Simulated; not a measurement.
# CH4GaIn at 2 levels of theory: results, times and hardware

CH4GaIn (SMILES [GaH2][CH2][In]) has 7 atoms, and is taken here as neutral and with spin multiplicity 3, which need not be its ground state. A run at the PBE0/def2-TZVPD level (183 basis functions) needed 29 s, on 2 threads of an Arm Neoverse V1. Every run below took under a minute.

Neighbour distances: In–C 2.28 Å, Ga–C 1.93 Å, Ga–H 1.58 Å, C–H 1.11 Å. Single point, run with an electronic-structure code. Settings: def2-TZVPD (183 functions); unrestricted; core potential. PBE0 took 29 s on 2 threads of an Arm Neoverse V1. Result: energy −2155.11547 hartree.

Another geometry was used too. Neighbour distances: In–C 2.37 Å, Ga–C 2.00 Å, Ga–H 1.60 Å, C–H 1.11 Å. Single point, computed with an electronic-structure code. Settings: def2-SVP (92 functions); unrestricted; no search from other starts; core potential. r²SCAN-D4 took 8.4 s on 2 threads of an Arm Neoverse V1. Result: energy −2155.14606 hartree.

The PBE0/def2-TZVPD run was launched with `dft run input.yaml --threads 2 --pin off --max-ram 4350MiB --events-out events.jsonl --progress --plain --runs-dir runs`.

Each time is the wall time of a single run on a host shared with other jobs, which makes it rough. The times of the program are those of a development build of December 2026. Unless noted, its times include a search for a lower state from other starts. Results belong to these settings; their convergence is not shown here.
